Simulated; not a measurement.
# Ga15N15Se: results and run times by method

The system is a supercell of composition Ga15N15Se with a charge of −2 per cell. A run at the HSE06 level (31 atoms, 1×1×1 shifted k mesh) needed 13 s, on 8 threads of an AMD EPYC 9R45 (Zen 5), building on an earlier run.

Cell: 31 atoms, edges of 6.437, 6.437 and 10.487 Å, angles of 90°, 90° and 120°, 12.14 Å³ per atom. Single points with forces, computed with an electronic-structure code. Settings: a 1×1×1 shifted k mesh; no spin polarisation. Each run used 8 threads of an AMD EPYC 9R45 (Zen 5).

| Method | Basis | Gap (eV) | Largest force (eV/Å) | Wall time | Notes |
| --- | --- | --- | --- | --- | --- |
| LDA | PAW (an earlier set), 420 eV | 3.14 | 0.321 | 1.3 s |  |
| PBE | PAW (an earlier set), 550 eV | 3.19 | 0.007 | 1.7 s |  |
| r²SCAN | PAW (an earlier set), 500 eV | 3.64 | 0.551 | 2.1 s |  |
| HSE06 | PAW (an earlier set), 420 eV | 4.64 | 0.419 | 13 s | started from an earlier run; also populations and analysis of states |

No ratio to PBE is drawn for r²SCAN or HSE06, since the runs differ in settings. From LDA to HSE06 the gap goes from 3.14 to 4.64 eV. At one k point in this cell, the results of HSE06 may be off.

The HSE06 run was launched with `dft run input.yaml --threads 8 --pin off --max-ram 18841MiB --backend cpu --events-out ev --progress --plain --runs-dir out`.

Each time is the wall time of a single run on a host shared with other jobs, which makes it rough. The program was a development build of December 2026, and later builds may differ in speed. Gaps lie between the cell's highest filled and lowest empty level on the k mesh. The 1×1×1 mesh is coarse, and a denser one would cost more. Results belong to these settings; their convergence is not shown here.
